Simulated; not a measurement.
# KNb4O6: results and run times by method

The system is a crystal of composition KNb4O6. A run at the r²SCAN level (11 atoms, 8×8×4 k mesh) needed 69 s, on 1 thread of an Intel Xeon Platinum 8375C (Ice Lake), building on an earlier run. Every run below took under five minutes.

Starting cell: 11 atoms, space group P4/mmm, edges of 4.140, 4.140 and 8.256 Å, angles of 90°, 12.86 Å³ per atom. Relaxation of cell and atoms, run with an electronic-structure code. Settings: plane waves to 420 eV with PAW; a 4×4×2 k mesh; no spin polarisation. PBE took 1.8 min on 1 thread of an Intel Xeon at 2.5 GHz (Skylake/Cascade Lake). Result: relaxed volume 13.10 Å³/atom, no gap.

Another cell: 11 atoms, space group P4/mmm, edges of 4.202, 4.202 and 8.381 Å, angles of 90°, 13.45 Å³ per atom. Single point with forces, stress, bands on a path, DOS, populations and fields on a grid, computed with an electronic-structure code. Settings: plane waves to 500 eV with PAW; an 8×8×4 k mesh; no spin polarisation; started from an earlier run. r²SCAN took 69 s on 1 thread of an Intel Xeon Platinum 8375C (Ice Lake). Result: no gap, pressure −7.8 GPa, largest force 0.153 eV/Å.

The r²SCAN run was launched with `dft run input.yaml --threads 1 --pin off --max-ram 2560MiB --backend cpu --events-out ev --progress --plain --runs-dir out`.

Each time is the wall time of a single run on a shared host, where other jobs can slow it. The times of the program are those of a development build of December 2026. The results hold for the settings shown, and need not be converged.
